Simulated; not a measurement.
# CH3OTe: results and run times by method

CH3OTe has 6 atoms, and is taken here with a charge of −1 and with spin multiplicity 1. A run at the CCSD(T)/def2-TZVPPD level (187 basis functions) needed 53 s, on 2 threads of an Intel Xeon 6975P-C (Granite Rapids). Every run below took under a minute.

Neighbour distances: C–Te 2.01 Å, O–H 0.96 to 1.02 Å, C–H 1.11 Å. No bond of normal length joins CHTe and H2O, which come within 1.81 Å. Single points, computed with an electronic-structure code. Settings: def2-TZVPPD (187 functions); core potential. Hardware for each run: 2 threads of an Intel Xeon 6975P-C (Granite Rapids).

| Method | Energy (hartree) | Correlation energy (hartree) | HOMO–LUMO gap (eV) | Wall time | Notes |
| --- | --- | --- | --- | --- | --- |
| PBE-D4 | −383.04448 | – | – | 2.1 s |  |
| r²SCAN-D4 | −383.21701 | – | – | 4.2 s |  |
| B3LYP-D4 | −383.27970 | – | – | 2.3 s |  |
| PBE0-D4 | −383.05603 | – | 2.74 | 2.2 s |  |
| ωB97M-V | −383.09853 | – | – | 8.0 s |  |
| CCSD(T) | −382.38918 | −0.92399 | – | 53 s | 6 frozen orbitals |

With matching settings and hardware, r²SCAN-D4 took about 2.0 times as long as PBE-D4, ωB97M-V about 3.9 times and CCSD(T) about 26 times.

The CCSD(T) run was launched with `dft run in.yaml --threads 2 --pin off --events-out ev --progress --plain --max-ram 4352MiB`.

Each time is the wall time of a single run on a host shared with other jobs, which makes it rough. The program was a development build of December 2026, and later builds may differ in speed. Unless noted, its times include a search for a lower state from other starts. Results belong to these settings; their convergence is not shown here.
